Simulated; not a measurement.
# NaCaSnHS: results and run times by method

NaCaSnHS has 5 atoms, and is taken here as neutral and with spin multiplicity 1. A run at the r²SCAN-D4/def2-SVP level (88 basis functions) needed 2.5 s, on 2 threads of an Intel Xeon at 2.7 GHz. Every run below took under ten seconds.

Neighbour distances include: Sn–S 2.28 Å, Ca–S 2.93 Å, Na–Ca 2.95 Å, Na–S 2.72 Å. Single points, run with an electronic-structure code. Hardware for each run: 2 threads of an Intel Xeon at 2.7 GHz.
- r²SCAN-D4 (def2-SVP, 88 functions; no search from other starts; core potential): 2.5 s; energy −1452.65748 hartree
- HF (STO-3G, 59 functions): 1.2 s; energy −7186.77006 hartree

No ratio is drawn from the two times, since the runs differ in settings.

The r²SCAN-D4/def2-SVP run was launched with `dft run input.yaml --threads 2 --pin off --max-ram 4350MiB --events-out events.jsonl --progress --plain --runs-dir runs`.

Each time is the wall time of a single run on a shared host, where other jobs can slow it. The times of the program are those of a development build of December 2026. Unless noted, its times include a search for a lower state from other starts. Results belong to these settings; their convergence is not shown here.
